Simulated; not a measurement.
# How long does r²SCANh take for LiGa11O17?

The system is a supercell of composition LiGa11O17 with a charge of −1 per cell. A run at the r²SCANh level (29 atoms, 1×1×1 shifted k mesh) finished in 33 s, on one NVIDIA H100 GPU and 2 threads of an AMD EPYC 7R13 (Zen 3). Every run below took under a minute.

Cell: 29 atoms, edges of 9.250, 5.877 and 6.416 Å, angles of 103.3°, 103.9° and 90°, 11.34 Å³ per atom. Single points with forces, run with an electronic-structure code. Settings: a 1×1×1 shifted k mesh; spin-polarised; total moment held. Hardware for each run: one NVIDIA H100 GPU and 2 threads of an AMD EPYC 7R13 (Zen 3).

| Method | Basis | Gap (eV) | Largest force (eV/Å) | Net moment (μB) | Wall time | Notes |
| --- | --- | --- | --- | --- | --- | --- |
| PBE | PAW (an earlier set), 420 eV | 0.81 | 0.021 | 1.00 | 9.7 s | started from an earlier run; also populations, field gradients and analysis of states |
| r²SCANh | PAW (an earlier set), 500 eV | 2.04 | 0.581 | 1.00 | 33 s |  |

No cost ratio is given, since the runs differ in settings. At one k point in this cell, the results of r²SCANh may be off.

Each time is the wall time of a single run on a shared host, where other jobs can slow it. Other jobs may have used the GPU too. The program was a development build of December 2026, and later builds may differ in speed. With spin, its times can include a search for a lower state. Gaps lie between the cell's highest filled and lowest empty level on the k mesh. The 1×1×1 mesh is coarse, and a denser one would cost more. The results hold for the settings shown, and need not be converged.
